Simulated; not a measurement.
# Timings for Cd2S: PBE and r²SCAN

The system is a crystal of composition Cd2S. A run at the r²SCAN level (3 atoms, 12×12×8 k mesh) finished in 12 s, on 1 thread of an Intel Xeon 6975P-C (Granite Rapids).

Cell: 3 atoms, space group P-3m1, edges of 3.801, 3.801 and 5.412 Å, angles of 90°, 90° and 120°, 22.57 Å³ per atom. Single points with forces and stress, computed with an electronic-structure code. Settings: a 12×12×8 k mesh; no spin polarisation. Each run used 1 thread of an Intel Xeon 6975P-C (Granite Rapids).
- PBE (plane waves to 420 eV with PAW; also bands on a path, DOS, Bader charges, populations and fields on a grid): 26 s; no gap, pressure 0.0 GPa
- r²SCAN (plane waves to 500 eV with PAW): 12 s; no gap, pressure −1.8 GPa

No cost ratio is given, since the runs differ in settings.

The r²SCAN run was launched with `dft run input.yaml --threads 1 --pin off --max-ram 2560MiB --backend cpu --events-out ev --progress --plain --runs-dir out`.

Each time is the wall time of a single run on a host shared with other jobs, which makes it rough. The times of the program are those of a development build of December 2026. The results hold for the settings shown, and need not be converged.
